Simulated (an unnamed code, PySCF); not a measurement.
Timings for C4H12BP: CCSD(T) and more

C4H12BP (SMILES CB(P)C(C)C) has 18 atoms, and is taken here as neutral and with spin multiplicity 1. A run at the CCSD(T)/def2-SVP level (148 basis functions) needed 39 s in the unnamed code, on 2 threads of an Intel Xeon at 2.7 GHz.

Neighbour distances include: B–P 1.91 Å, C–C 1.53 to 1.54 Å, B–C 1.57 to 1.58 Å, P–H 1.42 Å. NMR calculations, computed with PySCF 2.14.0 (with in-house routines). Settings: pcSseg-1 (169 functions); density fitting. Each one ran with 1 thread of an Arm Neoverse V1.

Method  Mean C shielding (ppm)  Mean H shielding (ppm)  HOMO–LUMO gap (eV)  Notes
KT2     160.7                   29.80                   4.16
PBE0    163.5                   29.85                   6.30                continuum solvent, dimethylsulfoxide

Another geometry was used too. Neighbour distances include: B–P 1.92 Å, C–C 1.54 to 1.55 Å, B–C 1.58 to 1.59 Å, P–H 1.42 Å. Single points, computed with the unnamed code. Each one ran with 2 threads of an Intel Xeon at 2.7 GHz.

Method   Basis                       Energy (hartree)  Correlation energy (hartree)  Wall time  Notes
MP2      def2-TZVPP (365 functions)  −524.93173        −0.96886                      23 s       10 frozen orbitals
CCSD(T)  def2-SVP (148 functions)    −524.55496        −0.90441                      39 s       10 frozen orbitals

No ratio is drawn from the two times, since the runs differ in settings.

Another geometry was used too. Neighbour distances include: B–P 1.89 Å, C–C 1.53 to 1.54 Å, B–C 1.58 to 1.59 Å, P–H 1.38 Å. Single point, run with the unnamed code. Settings: def2-SVP (148 functions); no search from other starts. r²SCAN-D4 took 2.9 s on 2 threads of an Intel Xeon at 2.7 GHz. Result: energy −525.46937 hartree, HOMO–LUMO gap 4.77 eV.

The CCSD(T)/def2-SVP run was launched with:
    dft run input.yaml --threads 2 --pin off --max-ram 5220MiB --events-out events.jsonl --progress --plain --runs-dir runs

Each time is the wall time of a single run on a host shared with other jobs, which makes it rough. The unnamed code was a development build of December 2026, and later builds may differ in speed. Unless noted, its times include a search for a lower state from other starts. Results belong to these settings; their convergence is not shown here.
